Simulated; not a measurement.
# The cost of calculations on C4Ti4

C4Ti4 has 8 atoms, and is taken here with a charge of +1 and with spin multiplicity 2. A run at the PBE0-D4/def2-TZVP level (304 basis functions) took 5.0 min, on 4 threads of an Arm Neoverse V1.

Neighbour distances: Ti–Ti 2.51 to 3.62 Å, Ti–C 1.88 to 2.37 Å, C–C 1.40 to 1.46 Å. Single points, run with an electronic-structure code. Settings: def2-TZVP (304 functions); unrestricted; no search from other starts. Each one ran with 4 threads of an Arm Neoverse V1.
- PBE-D4 (started from an earlier run): 29 s; energy −3548.96232 hartree
- r²SCAN-D4 (started from an earlier run): 3.0 min; energy −3549.77660 hartree
- PBE0-D4: 5.0 min; energy −3548.94002 hartree

No ratio to PBE-D4 is drawn for r²SCAN-D4 or PBE0-D4, because of different settings or a start from an earlier run. ⟨S²⟩ of the unrestricted determinant reaches 1.27, against 0.75 for a pure spin state.

The PBE0-D4 run was launched with `dft run in.yaml --threads 4 --pin off --events-out ev --progress --plain --max-ram 6963MiB`.

Times are wall-clock times, each measured once on a shared host, where other jobs can slow it. The times of the program are those of a development build of December 2026. The results hold for the settings shown, and need not be converged.
